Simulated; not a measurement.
# Timings for Ni4: PBE, CCSD(T) and more

Ni4 has 4 atoms, and is taken here as neutral and with spin multiplicity 5, which need not be its ground state. A run at the CCSD(T)/def2-SVP level (124 basis functions) finished in 2.8 min, on 4 threads of an Intel Xeon 6975P-C (Granite Rapids), building on an earlier run. Every run below took under five minutes.

Neighbour distances: Ni–Ni 2.25 to 2.38 Å. Single points, run with an electronic-structure code. Settings: unrestricted; no search from other starts. Each run used 4 threads of an Intel Xeon 6975P-C (Granite Rapids).

| Method | Basis | Energy (hartree) | Correlation energy (hartree) | Wall time | Notes |
| --- | --- | --- | --- | --- | --- |
| PBE-D4 | def2-TZVP (180 functions) | −6032.45419 | – | 11 s | started from an earlier run |
| B97M-V | def2-TZVP (180 functions) | −6032.04299 | – | 64 s | started from an earlier run |
| r²SCAN-D4 | def2-TZVP (180 functions) | −6033.28357 | – | 41 s | started from an earlier run |
| HF | def2-TZVP (180 functions) | −6027.22782 | – | 41 s | started from an earlier run |
| B3LYP-D4 | 6-31G (108 functions) | −6032.38185 | – | 26 s |  |
| PBE0-D4 | def2-TZVP (180 functions) | −6032.32683 | – | 51 s | started from an earlier run |
| MP2 | def2-TZVP (180 functions) | −6029.72071 | −2.49288 | 67 s | 20 frozen orbitals; started from an earlier run |
| CCSD(T) | def2-SVP (124 functions) | −6027.86628 | −1.48842 | 2.8 min | 20 frozen orbitals; started from an earlier run |

No ratio to PBE-D4/def2-TZVP is drawn for the higher levels, because of different settings or a start from an earlier run. ⟨S²⟩ of the unrestricted determinant reaches 7.13, against 6.00 for a pure spin state. The T1 diagnostic reaches 0.049, so coupled cluster is less dependable here than usual.

The CCSD(T)/def2-SVP run was launched with `dft run in.yaml --threads 4 --pin off --events-out ev --progress --plain --max-ram 8704MiB`.

Times are wall-clock times, each measured once on a shared host, where other jobs can slow it. The program was a development build of December 2026, and later builds may differ in speed. The results hold for the settings shown, and need not be converged.
